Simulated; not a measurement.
# Timings for Mg3Cd: PBE and r²SCAN

The system is a periodic cell of composition Mg3Cd. A run at the r²SCAN level (4 atoms, 10×10×10 k mesh) took 91 s, on 1 thread of an Intel Xeon Platinum 8488C (Sapphire Rapids). Every run below took under five minutes.

Cell: 4 atoms, edges of 4.456, 4.456 and 4.477 Å, angles of 90°, 22.23 Å³ per atom. Single points with forces, stress, bands on a path, DOS, Bader charges, populations and fields on a grid, run with an electronic-structure code. Settings: a 10×10×10 k mesh; no spin polarisation. Each one ran with 1 thread of an Intel Xeon Platinum 8488C (Sapphire Rapids).
- PBE (plane waves to 420 eV with PAW): 46 s; no gap, pressure 0.0 GPa
- r²SCAN (plane waves to 500 eV with PAW): 91 s; no gap, pressure −1.1 GPa

No cost ratio is given, since the runs differ in settings.

The r²SCAN run was launched with `dft run input.yaml --threads 1 --pin off --max-ram 2560MiB --backend cpu --events-out ev --progress --plain --runs-dir out`.

Each time is the wall time of a single run on a host shared with other jobs, which makes it rough. The times of the program are those of a development build of December 2026. The results hold for the settings shown, and need not be converged.
